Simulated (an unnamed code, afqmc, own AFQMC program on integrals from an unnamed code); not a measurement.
# Timings for CH3Cr: PBE, CCSD(T) and more

CH3Cr has 5 atoms, and is taken here as neutral and with spin multiplicity 6, which need not be its ground state. A run at the CCSD(T)/def2-QZVPP level (240 basis functions) finished in 19 s in the unnamed code, on one NVIDIA H100 GPU and 1 thread of an AMD EPYC 7R13 (Zen 3).

Neighbour distances: Cr–C 2.05 Å, C–H 1.10 Å. The geometry need not be a minimum. Single points, run with the unnamed code.

| Method | Basis | Energy (hartree) | Correlation energy (hartree) | Wall time | Hardware | Notes |
| --- | --- | --- | --- | --- | --- | --- |
| LDA | def2-SVP (60 functions) | −1081.50898 | – | 3.4 s | 1 thread, Arm Neoverse V1 | unrestricted |
| PBE | def2-SVP (60 functions) | −1083.86960 | – | 7.0 s | 1 thread, Arm Neoverse V1 | unrestricted |
| r²SCAN | def2-SVP (60 functions) | −1084.11935 | – | 3.0 s | 1 thread, AMD EPYC 7R13 (Zen 3) | unrestricted |
| HF | def2-SVP (60 functions) | −1082.74254 | – | 3.7 s | 1 thread, Arm Neoverse V1 | unrestricted |
| B3LYP | def2-SVP (60 functions) | −1084.18591 | – | 3.1 s | 1 thread, Arm Neoverse V1 | unrestricted |
| BHLYP | def2-SVP (60 functions) | −1084.10221 | – | 3.4 s | 1 thread, Arm Neoverse V1 | unrestricted |
| ωB97M-V | def2-SVP (60 functions) | −1084.05788 | – | 9.0 s | 1 thread, AMD EPYC 7R13 (Zen 3) | unrestricted |
| B2PLYP | def2-SVP (60 functions) | −1083.82232 | – | 4.2 s | 1 thread, Arm Neoverse V1 | 10 frozen orbitals; unrestricted |
| MP2 | STO-3G (26 functions) | −1071.58003 | −0.11442 | 2.0 s | 1 thread, Arm Neoverse V1 | no frozen orbitals; unrestricted |
| RPA@PBE | def2-SVP (60 functions) | −1083.14024 | −0.42552 | 8.5 s | 1 thread, Arm Neoverse V1 | 10 frozen orbitals; unrestricted |
| SC-NEVPT2(13,11) | def2-SVP (60 functions) | −1082.94387 | – | 13 s | 1 thread, Arm Neoverse V1 | frozen core; restricted open-shell |
| CCSD(T) | def2-TZVPP (137 functions) | −1083.26276 | −0.33388 | 13 s | 1 × NVIDIA H100 + 1 thread, AMD EPYC 7R13 (Zen 3) | 10 frozen orbitals; unrestricted |
| CCSD(T) | def2-QZVPP (240 functions) | −1083.30486 | −0.35214 | 19 s | 1 × NVIDIA H100 + 1 thread, AMD EPYC 7R13 (Zen 3) | 10 frozen orbitals; unrestricted |
| CCSDT(Q) | def2-SVP (60 functions) | −1083.00340 | −0.26086 | 2.0 min | 1 thread, Arm Neoverse V1 | 10 frozen orbitals; unrestricted |

No ratio to PBE/def2-SVP is drawn for the higher levels, because of different hardware or settings or searches for a lower state. The T1 diagnostic reaches 0.090, so coupled cluster is less dependable here than usual.

The geometry is the same as above. Single point, computed with afqmc (an in-house AFQMC program). Settings: def2-SVP (60 functions); unrestricted; 13 correlated electrons; integrals made beforehand; AFQMC/HF (phaseless, with the HF trial state; statistical error 1.04 millihartree). Result: energy −1082.99683 hartree.

Neighbour distances at the start: Cr–C 2.05 Å, C–H 1.09 Å. Geometry optimisations, run with the unnamed code. Settings: def2-TZVPP (137 functions); unrestricted. Hardware for each run: 2 threads of an Intel Xeon at 2.7 GHz.

| Method | Energy (hartree) | Dipole (D) | Wall time | Notes |
| --- | --- | --- | --- | --- |
| PBE-D4 | −1084.06938 | 1.84 | 34 s |  |
| r²SCAN-D4 | −1084.31160 | 1.92 | 35 s |  |
| B3LYP-D4 | −1084.38568 | 2.31 | 20 s |  |
| B2PLYP | −1084.13522 | – | 77 s | 6 frozen orbitals |

No ratio to PBE-D4 is drawn for r²SCAN-D4, B3LYP-D4 or B2PLYP, because of possibly different numbers of steps.

The CCSD(T)/def2-QZVPP run was launched with `dft run in.yaml --threads 1 --pin off --events-out ev --progress --plain --max-ram 15360MiB --backend cuda --devices 0, --max-vram 18GiB`.

Times are wall-clock times, each measured once on a shared host, where other jobs can slow it. Other jobs may have used the GPU too. The times of the unnamed code are those of a development build of December 2026. Unless noted, its times include a search for a lower state from other starts. Results belong to these settings; their convergence is not shown here.
